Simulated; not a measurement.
# What PBE and CCSD(T) cost for C4H6BCl

C4H6BCl (SMILES C=C1B(Cl)C1C) has 12 atoms, and is taken here as neutral and with spin multiplicity 1. A run at the CCSD(T)/def2-TZVPP level (281 basis functions) finished in 4.8 min, on 4 threads of an Arm Neoverse V1. Every run below took under five minutes.

Neighbour distances: B–Cl 1.72 Å, C–C 1.32 to 1.52 Å, B–C 1.48 to 1.54 Å, C–H 1.09 to 1.10 Å. Single points, run with an electronic-structure code. Hardware for each run: 4 threads of an Arm Neoverse V1.

| Method | Basis | Energy (hartree) | Correlation energy (hartree) | HOMO–LUMO gap (eV) | Dipole (D) | Wall time | Notes |
| --- | --- | --- | --- | --- | --- | --- | --- |
| PBE-D4 | def2-TZVPP (281 functions) | −640.69315 | – | 2.97 | 1.18 | 3.4 s | also forces |
| r²SCAN-D4 | def2-TZVPP (281 functions) | −640.98309 | – | 3.42 | 1.25 | 7.0 s | also forces |
| PBE0-D4 | def2-TZVPP (281 functions) | −640.75373 | – | 5.16 | – | 4.0 s |  |
| ωB97M-V | def2-TZVPP (281 functions) | −641.01298 | – | 9.43 | 1.13 | 17 s | also forces |
| ωB97X-V | def2-TZVPP (281 functions) | −641.00371 | – | 9.69 | – | 10 s |  |
| B2PLYP | def2-TZVPP (281 functions) | −640.82151 | – | – | – | 8.0 s | 10 frozen orbitals |
| MP2 | def2-QZVPP (535 functions) | −640.20379 | −1.00140 | – | – | 38 s | 10 frozen orbitals |
| CCSD(T) | def2-TZVPP (281 functions) | −640.21423 | −1.03213 | – | – | 4.8 min | 10 frozen orbitals |

At the same numerical settings on the same kind of machine, r²SCAN-D4/def2-TZVPP took about 2.1 times as long as PBE-D4/def2-TZVPP, and ωB97M-V/def2-TZVPP about 4.8 times. No ratio to PBE-D4/def2-TZVPP is drawn for the other higher levels, since the runs differ in settings.

The CCSD(T)/def2-TZVPP run was launched with `dft run in.yaml --threads 4 --pin off --events-out ev --progress --plain --max-ram 10444MiB`.

Times are wall-clock times, each measured once on a shared host, where other jobs can slow it. The times of the program are those of a development build of December 2026. Unless noted, its times include a search for a lower state from other starts. The results hold for the settings shown, and need not be converged.
